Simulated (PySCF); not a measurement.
# Timings for C3HN2: PBE, B3LYP and more

C3HN2 (SMILES N#C[CH]C#N) has 6 atoms, and is taken here as neutral and with spin multiplicity 2. A run at the B3LYP-D3(BJ)/def2-TZVP level (161 basis functions) took 6.8 s in PySCF, on 1 thread of an Arm Neoverse V1. Every run below took under a minute.

Neighbour distances: C–N 1.17 Å, C–C 1.40 Å, C–H 1.09 Å. Single points, run with PySCF 2.14.0 (with in-house routines). Settings: def2-TZVP (161 functions); unrestricted; density fitting. Each run used 1 thread of an Arm Neoverse V1.

| Method | Energy (hartree) | Dipole (D) | Wall time |
| --- | --- | --- | --- |
| BLYP-D3(BJ) | −224.38513 | 2.81 | 9.8 s |
| PBE-D3(BJ) | −224.15923 | 2.81 | 9.6 s |
| r²SCAN-D3(BJ) | −224.29588 | 2.91 | 19 s |
| HF | −223.11678 | 3.05 | 3.2 s |
| B3LYP-D3(BJ) | −224.43032 | 2.90 | 6.8 s |
| HSE06 | −224.17160 | 2.91 | 14 s |
| PBE0-D3(BJ) | −224.15365 | 2.91 | 6.7 s |

On like hardware and at like settings, PBE0-D3(BJ) took about 0.70 times as long as PBE-D3(BJ). A ratio under one can come from fewer iterations or a quieter host. No ratio to PBE-D3(BJ) is drawn for r²SCAN-D3(BJ), since the runs differ in settings. ⟨S²⟩ of the unrestricted determinant reaches 1.15, against 0.75 for a pure spin state.

Times are wall-clock times, each measured once on a shared host, where other jobs can slow it. Results belong to these settings; their convergence is not shown here.
